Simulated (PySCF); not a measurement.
# The cost of calculations on AgClF

AgClF has 3 atoms, and is taken here with a charge of +1 and with spin multiplicity 1. A run at the PBE0-D3(BJ)/def2-QZVP level (199 basis functions) needed 6.5 s in PySCF, on 1 thread of an Intel Xeon Platinum 8259CL (Cascade Lake). Every run below took under ten seconds.

Neighbour distances: Ag–Cl 2.59 Å, Cl–F 1.63 Å. Single points, computed with PySCF 2.14.0 (with in-house routines). Settings: density fitting; core potential. Each run used 1 thread of an Intel Xeon Platinum 8259CL (Cascade Lake).

| Method | Basis | Energy (hartree) | HOMO–LUMO gap (eV) | Wall time |
| --- | --- | --- | --- | --- |
| OPBE | def2-TZVP (108 functions) | −706.95630 | 3.41 | 6.4 s |
| HF | def2-TZVP (108 functions) | −704.78797 | 13.39 | 0.89 s |
| BHandHLYP | def2-TZVP (108 functions) | −706.59738 | 8.47 | 2.4 s |
| HSE06 | def2-TZVP (108 functions) | −706.50154 | 5.27 | 8.0 s |
| PBE0-D3(BJ) | def2-TZVP (108 functions) | −706.47883 | 6.08 | 2.8 s |
| PBE0-D3(BJ) | def2-QZVP (199 functions) | −706.50087 | 6.10 | 6.5 s |

With matching settings and hardware, HSE06/def2-TZVP took about 1.2 times as long as OPBE/def2-TZVP. No ratio to OPBE/def2-TZVP is drawn for BHandHLYP/def2-TZVP, PBE0-D3(BJ)/def2-TZVP or PBE0-D3(BJ)/def2-QZVP, because of different settings or a very short run.

Times are wall-clock times, each measured once on a shared host, where other jobs can slow it. The results hold for the settings shown, and need not be converged.
